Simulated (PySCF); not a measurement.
# What X3LYP and PBE0 cost for C3H12O3Si3

C3H12O3Si3 (SMILES C[SiH]1O[SiH](C)O[SiH](C)O1) has 21 atoms, and is taken here as neutral and with spin multiplicity 1. An NMR calculation at the PBE0/pcSseg-1 level (234 basis functions) needed 55 s in PySCF, on 1 thread of an Intel Xeon 6975P-C (Granite Rapids). Every run below took under a minute.

Neighbour distances: Si–O 1.63 Å, Si–C 1.89 Å, Si–H 1.46 Å, C–H 1.08 to 1.09 Å. NMR calculations, run with PySCF 2.14.0 (with in-house routines). Settings: pcSseg-1 (234 functions); density fitting. Hardware for each run: 1 thread of an Intel Xeon 6975P-C (Granite Rapids).
- PBE0 (also field gradients and fields on a grid): 55 s; mean C shielding 184.4 ppm, mean H shielding 30.22 ppm, HOMO–LUMO gap 9.27 eV
- X3LYP (continuum solvent, dimethylsulfoxide): 43 s; mean C shielding 180.5 ppm, mean H shielding 30.28 ppm, HOMO–LUMO gap 8.97 eV

No cost ratio is given, since the runs differ in settings.

Times are wall-clock times, each measured once on a host shared with other jobs, which makes it rough. The results hold for the settings shown, and need not be converged.
